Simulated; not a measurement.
# Timings for AlSiNF2: HF and r²SCAN

AlSiNF2 (SMILES N#[Si][Al]([F])[F]) has 5 atoms, and is taken here as neutral and with spin multiplicity 1. A run at the r²SCAN-D4/def2-SVP level (78 basis functions) took 4.5 s, on 1 thread of an AMD EPYC (Zen 3). Every run below took under ten seconds.

Neighbour distances: Al–Si 2.39 Å, Al–F 1.66 Å, Si–N 1.57 Å. Single points, run with an electronic-structure code. Each one ran with 1 thread of an AMD EPYC (Zen 3).

| Method | Basis | Energy (hartree) | HOMO–LUMO gap (eV) | Wall time | Notes |
| --- | --- | --- | --- | --- | --- |
| r²SCAN-D4 | def2-SVP (78 functions) | −785.87194 | 3.24 | 4.5 s | no search from other starts |
| HF | STO-3G (33 functions) | −774.37209 | – | 0.83 s |  |

No ratio is drawn from the two times, since the runs differ in settings.

The r²SCAN-D4/def2-SVP run was launched with `dft run input.yaml --threads 1 --pin off --max-ram 2610MiB --events-out events.jsonl --progress --plain --runs-dir runs`.

Times are wall-clock times, each measured once on a host shared with other jobs, which makes it rough. The times of the program are those of a development build of December 2026. Unless noted, its times include a search for a lower state from other starts. The results hold for the settings shown, and need not be converged.
